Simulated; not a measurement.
AlSiH4 at 14 levels of theory: results, times and hardware

AlSiH4 has 6 atoms, and is taken here with a charge of +1 and with spin multiplicity 3, which need not be its ground state. A run at the CCSDT(Q)/cc-pVDZ level (56 basis functions) needed 29 s, on 1 thread of an AMD EPYC 9B14.

Neighbour distances: Al–Si 2.44 Å, Si–H 1.49 Å, Al–H 1.59 Å. Single points, run with an electronic-structure code. Each run used 1 thread of an AMD EPYC 9B14.

Method               Basis                   Energy (hartree)  Correlation energy (hartree)  Wall time  Notes
PBE                  cc-pVDZ (56 functions)  −533.58687        –                             4.9 s      unrestricted
revPBE               cc-pVDZ (56 functions)  −533.77748        –                             4.8 s      unrestricted
r²SCAN               cc-pVDZ (56 functions)  −533.82516        –                             5.5 s      unrestricted
HF                   cc-pVDZ (56 functions)  −532.77658        –                             0.69 s     unrestricted
B3LYP                cc-pVDZ (56 functions)  −533.92541        –                             2.9 s      unrestricted
PBE0                 cc-pVDZ (56 functions)  −533.64028        –                             2.0 s      unrestricted
ωB97M-V              cc-pVDZ (56 functions)  −533.81775        –                             8.0 s      unrestricted
B2PLYP               cc-pVDZ (56 functions)  −533.62346        –                             2.0 s      10 frozen orbitals; unrestricted
MP2                  6-31G (34 functions)    −532.75726        −0.07312                      0.42 s     10 frozen orbitals; unrestricted
RPA@PBE              cc-pVDZ (56 functions)  −533.07741        −0.32921                      8.0 s      10 frozen orbitals; unrestricted
FIC-NEVPT4(SD)(4,5)  STO-3G (22 functions)   −526.70794        –                             0.90 s     frozen core; restricted open-shell
BCCD                 cc-pVDZ (56 functions)  −532.95089        −0.17431                      3.6 s      10 frozen orbitals; unrestricted
CCSD(T)              cc-pVDZ (56 functions)  −532.95525        −0.17867                      3.7 s      10 frozen orbitals; unrestricted
CCSDT(Q)             cc-pVDZ (56 functions)  −532.95675        −0.18017                      29 s       10 frozen orbitals; unrestricted

No ratio to PBE/cc-pVDZ is drawn for the higher levels, because of different settings or searches for a lower state. CCSDT(Q)/cc-pVDZ lies 1.50 millihartree below CCSD(T)/cc-pVDZ.

The CCSDT(Q)/cc-pVDZ run was launched with:
    dft run in.yaml --threads 1 --pin off --events-out ev --progress --plain --max-ram 2393MiB

Times are wall-clock times, each measured once on a shared host, where other jobs can slow it. The program was a development build of December 2026, and later builds may differ in speed. Unless noted, its times include a search for a lower state from other starts. The results hold for the settings shown, and need not be converged.
